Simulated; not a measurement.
How long does CCSD(T) take for CH8BNSi2?

CH8BNSi2 (SMILES BN1[SiH2][SiH]1C) has 13 atoms, and is taken here as neutral and with spin multiplicity 1. A run at the CCSD(T)/def2-TZVPP level (289 basis functions) finished in 3.4 min, on 4 threads of an Arm Neoverse V2. Every run below took under five minutes.

Neighbour distances include: Si–Si 2.23 Å, Si–N 1.76 to 1.77 Å, Si–C 1.86 Å, B–N 1.40 Å. Single points, computed with an electronic-structure code. Each run used 4 threads of an Arm Neoverse V2.

Method      Basis                       Energy (hartree)  Correlation energy (hartree)  HOMO–LUMO gap (eV)  Dipole (D)  Wall time  Notes
LDA         def2-TZVPP (289 functions)  −698.13407        –                             4.33                –           1.6 s
BLYP-D4     def2-TZVPP (289 functions)  −701.55637        –                             4.49                –           2.6 s
B97M-V      def2-TZVPP (289 functions)  −701.45987        –                             4.90                –           13 s
r²SCAN-D4   def2-TZVPP (289 functions)  −701.47652        –                             4.97                2.02        6.5 s      also forces
HSE06-D4    def2-TZVPP (289 functions)  −701.19163        –                             5.64                –           4.4 s
PBE0-D4     def2-TZVPP (289 functions)  −701.21298        –                             6.41                –           4.0 s
r²SCAN0-D4  def2-TZVPP (289 functions)  −701.45894        –                             6.72                –           6.5 s
B2PLYP      def2-TZVPP (289 functions)  −701.24844        –                             –                   –           7.5 s      13 frozen orbitals
MP2         def2-QZVPP (551 functions)  −700.42174        −0.77212                      –                   –           32 s       13 frozen orbitals
RPA@PBE     def2-TZVPP (289 functions)  −700.83951        −1.27746                      –                   –           7.5 s      13 frozen orbitals
CCSD(T)     def2-TZVPP (289 functions)  −700.43824        −0.81247                      –                   –           3.4 min    13 frozen orbitals

With matching settings and hardware, B2PLYP/def2-TZVPP took about 4.6 times as long as LDA/def2-TZVPP, RPA@PBE/def2-TZVPP about 4.6 times and CCSD(T)/def2-TZVPP about 130 times. No ratio to LDA/def2-TZVPP is drawn for r²SCAN-D4/def2-TZVPP or MP2/def2-QZVPP, since the runs differ in settings.

The CCSD(T)/def2-TZVPP run was launched with:
    dft run in.yaml --threads 4 --pin off --events-out ev --progress --plain --max-ram 10444MiB

Times are wall-clock times, each measured once on a host shared with other jobs, which makes it rough. The times of the program are those of a development build of December 2026. Unless noted, its times include a search for a lower state from other starts. Results belong to these settings; their convergence is not shown here.
